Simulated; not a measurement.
# How long does CCSD(T) take for C5H6S?

C5H6S (SMILES C#CC1(S)CC1) has 12 atoms, and is taken here as neutral and with spin multiplicity 1. A run at the CCSD(T)/def2-SVP level (118 basis functions) needed 19 s, on 2 threads of an Intel Xeon at 2.7 GHz.

Neighbour distances: C–S 1.82 Å, C–C 1.21 to 1.52 Å, S–H 1.35 Å, C–H 1.07 to 1.09 Å. Single points, run with an electronic-structure code. Each run used 2 threads of an Intel Xeon at 2.7 GHz.
- MP2 (def2-TZVPP, 281 functions; 10 frozen orbitals): 16 s; energy −591.31748 hartree, correlation energy −0.97846 hartree
- CCSD(T) (def2-SVP, 118 functions; 10 frozen orbitals): 19 s; energy −590.86983 hartree, correlation energy −0.87988 hartree

No cost ratio is given, since the runs differ in settings.

Another geometry was used too. Neighbour distances: C–S 1.82 Å, C–C 1.20 to 1.51 Å, S–H 1.33 Å, C–H 1.05 to 1.08 Å. Single point, run with an electronic-structure code. Settings: def2-SVP (118 functions); no search from other starts. r²SCAN-D4 took 2.5 s on 2 threads of an Intel Xeon at 2.7 GHz. Result: energy −591.81188 hartree, HOMO–LUMO gap 5.35 eV.

The CCSD(T)/def2-SVP run was launched with `dft run input.yaml --threads 2 --pin off --max-ram 5220MiB --events-out events.jsonl --progress --plain --runs-dir runs`.

Times are wall-clock times, each measured once on a shared host, where other jobs can slow it. The program was a development build of December 2026, and later builds may differ in speed. Unless noted, its times include a search for a lower state from other starts. The results hold for the settings shown, and need not be converged.
